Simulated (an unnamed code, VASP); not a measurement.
# What PBE and r²SCAN cost for Au

The system is a periodic cell of composition Au. A run at the r²SCAN level (27 atoms, 4×4×4 k mesh) needed 7.5 min in VASP, on one NVIDIA H100 GPU and 1 MPI rank on an AMD EPYC 7R13 (Zen 3).

Cell: 27 atoms, space group Fm-3m, edges of 8.749 Å, angles of 60°, 17.54 Å³ per atom. Single point, run with VASP 6.6.1. Settings: plane waves to 520 eV with PAW (Au); a 4×4×4 k mesh; no spin polarisation. r²SCAN took 7.5 min on one NVIDIA H100 GPU and 1 MPI rank on an AMD EPYC 7R13 (Zen 3). Result: no gap, pressure 0.5 GPa.

The time of r²SCAN includes a first step with PBE, which took 3.3 min.

Another cell: 27 atoms, space group Fm-3m, edges of 8.820 Å, angles of 60°, 17.97 Å³ per atom. Single point with forces, stress and fields on a grid, run with the unnamed code. Settings: plane waves to 420 eV with PAW; a 6×6×6 k mesh; no spin polarisation. PBE result: no gap, pressure 0.0 GPa.

Each step of the r²SCAN run was launched with `mpirun -np 1 vasp_std > vasp.out`.

Times are wall-clock times, each measured once on a host shared with other jobs, which makes it rough. Other jobs may have used the GPU too. The results hold for the settings shown, and need not be converged.
